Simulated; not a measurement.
# What r²SCAN and CCSD(T) cost for C5H7ClOS

C5H7ClOS (SMILES C=CC(Cl)C(=S)OC) has 15 atoms, and is taken here as neutral and with spin multiplicity 1. A run at the CCSD(T)/def2-SVP level (155 basis functions) finished in 53 s, on 4 threads of an Arm Neoverse V1.

Neighbour distances include: C–Cl 1.84 Å, C–S 1.64 Å, C–O 1.33 to 1.43 Å, C–C 1.33 to 1.52 Å. Single points, run with an electronic-structure code. Hardware for each run: 4 threads of an Arm Neoverse V1.

| Method | Basis | Energy (hartree) | Correlation energy (hartree) | Wall time | Notes |
| --- | --- | --- | --- | --- | --- |
| MP2 | def2-TZVPP (368 functions) | −1126.80414 | −1.41662 | 17 s | 16 frozen orbitals |
| CCSD(T) | def2-SVP (155 functions) | −1126.02137 | −1.23528 | 53 s | 16 frozen orbitals |

No ratio is drawn from the two times, since the runs differ in settings.

Another geometry was used too. Neighbour distances include: C–Cl 1.81 Å, C–S 1.63 Å, C–O 1.32 to 1.41 Å, C–C 1.32 to 1.50 Å. Single point, run with an electronic-structure code. Settings: def2-SVP (155 functions); no search from other starts. r²SCAN-D4 took 3.3 s on 4 threads of an Arm Neoverse V1. Result: energy −1127.64116 hartree.

The CCSD(T)/def2-SVP run was launched with `dft run input.yaml --threads 4 --pin off --max-ram 7830MiB --events-out events.jsonl --progress --plain --runs-dir runs`.

Times are wall-clock times, each measured once on a host shared with other jobs, which makes it rough. The program was a development build of December 2026, and later builds may differ in speed. Unless noted, its times include a search for a lower state from other starts. The results hold for the settings shown, and need not be converged.
